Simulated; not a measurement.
# What PBE and CCSD(T) cost for ReO2

ReO2 has 3 atoms, and is taken here with a charge of −1 and with spin multiplicity 5, which need not be its ground state. A run at the CCSD(T)/def2-TZVPPD level (139 basis functions) needed 15 s, on 4 threads of an Arm Neoverse V2, building on an earlier run. Every run below took under a minute.

Neighbour distances: Re–O 1.79 Å. Single points, run with an electronic-structure code. Settings: unrestricted; core potential; started from an earlier run. Each run used 4 threads of an Arm Neoverse V2.

| Method | Basis | Energy (hartree) | Correlation energy (hartree) | Wall time | Notes |
| --- | --- | --- | --- | --- | --- |
| PBE-D4 | def2-TZVPD (123 functions) | −228.75186 | – | 1.0 s | no search from other starts |
| B97M-V | def2-TZVPD (123 functions) | −228.78297 | – | 3.5 s | no search from other starts |
| r²SCAN-D4 | def2-TZVPD (123 functions) | −228.82390 | – | 2.5 s | no search from other starts |
| HF | def2-TZVPD (123 functions) | −227.33731 | – | 0.90 s | no search from other starts |
| PBE0-D4 | def2-TZVPD (123 functions) | −228.66916 | – | 1.9 s |  |
| r²SCAN0-D4 | def2-TZVPD (123 functions) | −228.71919 | – | 2.6 s | no search from other starts |
| ωB97X-V | def2-TZVPD (123 functions) | −228.72647 | – | 3.6 s | no search from other starts |
| B2PLYP | def2-TZVPD (123 functions) | −228.60151 | – | 1.8 s | 2 frozen orbitals; no search from other starts |
| MP2 | def2-TZVPD (123 functions) | −228.21809 | −0.88078 | 0.80 s | 2 frozen orbitals; no search from other starts |
| RPA@PBE | def2-TZVPD (123 functions) | −228.51887 | −1.25232 | 1.8 s | 2 frozen orbitals; no search from other starts |
| CCSD(T) | def2-TZVPPD (139 functions) | −228.31649 | −0.97390 | 15 s | 2 frozen orbitals; no search from other starts |

No ratio to PBE-D4/def2-TZVPD is drawn for the higher levels, because of different settings or a start from an earlier run. The highest filled level lies above zero in at least one run, where the extra charge is then held only by the finite basis.

The CCSD(T)/def2-TZVPPD run was launched with `dft run in.yaml --threads 4 --pin off --events-out ev --progress --plain --max-ram 3916MiB`.

Each time is the wall time of a single run on a shared host, where other jobs can slow it. The program was a development build of December 2026, and later builds may differ in speed. Unless noted, its times include a search for a lower state from other starts. Results belong to these settings; their convergence is not shown here.
